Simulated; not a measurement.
# C2H3ClF2O: results and run times by method

C2H3ClF2O (SMILES FCOC(F)Cl) has 9 atoms, and is taken here as neutral and with spin multiplicity 1. A run at the CCSD(T)/def2-TZVPP level (239 basis functions) took 4.3 min, on 4 threads of an Arm Neoverse V1. Every run below took under five minutes.

Neighbour distances: C–Cl 1.76 Å, C–F 1.36 to 1.37 Å, C–O 1.37 to 1.39 Å, C–H 1.09 Å. Single points, computed with an electronic-structure code. Each one ran with 4 threads of an Arm Neoverse V1.

| Method | Basis | Energy (hartree) | Correlation energy (hartree) | HOMO–LUMO gap (eV) | Dipole (D) | Wall time | Notes |
| --- | --- | --- | --- | --- | --- | --- | --- |
| LDA | def2-TZVPP (239 functions) | −809.29041 | – | 7.05 | – | 1.4 s |  |
| revPBE-D4 | def2-TZVPP (239 functions) | −813.10321 | – | 7.19 | – | 2.2 s |  |
| B97M-V | def2-TZVPP (239 functions) | −813.06654 | – | 7.99 | – | 10 s |  |
| r²SCAN-D4 | def2-TZVPP (239 functions) | −813.09150 | – | 7.82 | 1.54 | 5.5 s | also forces |
| HSE06-D4 | def2-TZVPP (239 functions) | −812.75339 | – | 9.01 | – | 3.6 s |  |
| LC-ωPBE | def2-TZVPP (239 functions) | −812.95870 | – | 15.14 | – | 2.7 s |  |
| PBE0-D4 | def2-TZVPP (239 functions) | −812.77682 | – | 9.81 | – | 3.3 s |  |
| PBE-QIDH | def2-TZVPP (239 functions) | −812.64175 | – | – | – | 6.5 s | 10 frozen orbitals |
| MP2 | def2-QZVPP (445 functions) | −812.26158 | −1.35950 | – | – | 26 s | 10 frozen orbitals |
| RPA@PBE | def2-TZVPP (239 functions) | −812.73461 | −1.93701 | – | – | 7.0 s | 10 frozen orbitals |
| CCSD(T) | def2-TZVPP (239 functions) | −812.20154 | −1.32769 | – | – | 4.3 min | 10 frozen orbitals |

On like hardware and at like settings, PBE-QIDH/def2-TZVPP took about 4.8 times as long as LDA/def2-TZVPP, RPA@PBE/def2-TZVPP about 5.2 times and CCSD(T)/def2-TZVPP about 190 times. No ratio to LDA/def2-TZVPP is drawn for r²SCAN-D4/def2-TZVPP or MP2/def2-QZVPP, since the runs differ in settings.

The CCSD(T)/def2-TZVPP run was launched with `dft run in.yaml --threads 4 --pin off --events-out ev --progress --plain --max-ram 10444MiB`.

Each time is the wall time of a single run on a shared host, where other jobs can slow it. The program was a development build of December 2026, and later builds may differ in speed. Unless noted, its times include a search for a lower state from other starts. Results belong to these settings; their convergence is not shown here.
